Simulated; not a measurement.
How long does CCSD(T) take for BSi4PH12?

BSi4PH12 has 18 atoms, and is taken here as neutral and with spin multiplicity 1. A run at the CCSD(T)/def2-SVP level (164 basis functions) took 25 s, on 4 threads of an Arm Neoverse V2, building on an earlier run.

Neighbour distances include: Si–P 2.29 Å, Si–Si 2.35 to 2.36 Å, B–P 1.93 Å, B–Si 2.03 Å. Single points, run with an electronic-structure code. Settings: no search from other starts. Hardware for each run: 4 threads of an Arm Neoverse V2.

Method      Basis                      Energy (hartree)  Correlation energy (hartree)  HOMO–LUMO gap (eV)  Dipole (D)  Wall time  Notes
PBE-D4      def2-TZVP (288 functions)  −1530.65432       –                             4.48                –           4.2 s      started from an earlier run
revPBE-D4   def2-TZVP (288 functions)  −1531.19412       –                             4.51                –           4.7 s      started from an earlier run
r²SCAN-D4   def2-TZVP (288 functions)  −1531.30400       –                             4.89                –           8.5 s      started from an earlier run
HF          6-31G (98 functions)       −1527.81588       –                             11.92               –           0.70 s
HSE06-D4    def2-TZVP (288 functions)  −1530.77655       –                             5.53                –           7.5 s      started from an earlier run
PBE0-D4     def2-TZVP (288 functions)  −1530.81428       –                             6.29                3.69        12 s       started from an earlier run; also forces
r²SCANh-D4  def2-TZVP (288 functions)  −1531.29658       –                             5.54                –           12 s       started from an earlier run
MP2         def2-TZVP (288 functions)  −1528.92983       −0.74407                      –                   –           6.5 s      26 frozen orbitals; started from an earlier run
RPA@PBE     def2-TZVP (288 functions)  −1529.53525       −1.44472                      –                   –           11 s       26 frozen orbitals; started from an earlier run
CCSD(T)     def2-SVP (164 functions)   −1528.40025       −0.76561                      –                   –           25 s       26 frozen orbitals; started from an earlier run

No ratio to PBE-D4/def2-TZVP is drawn for the higher levels, because of different settings or a start from an earlier run.

The CCSD(T)/def2-SVP run was launched with:
    dft run in.yaml --threads 4 --pin off --events-out ev --progress --plain --max-ram 4787MiB

Times are wall-clock times, each measured once on a host shared with other jobs, which makes it rough. The program was a development build of December 2026, and later builds may differ in speed. The results hold for the settings shown, and need not be converged.
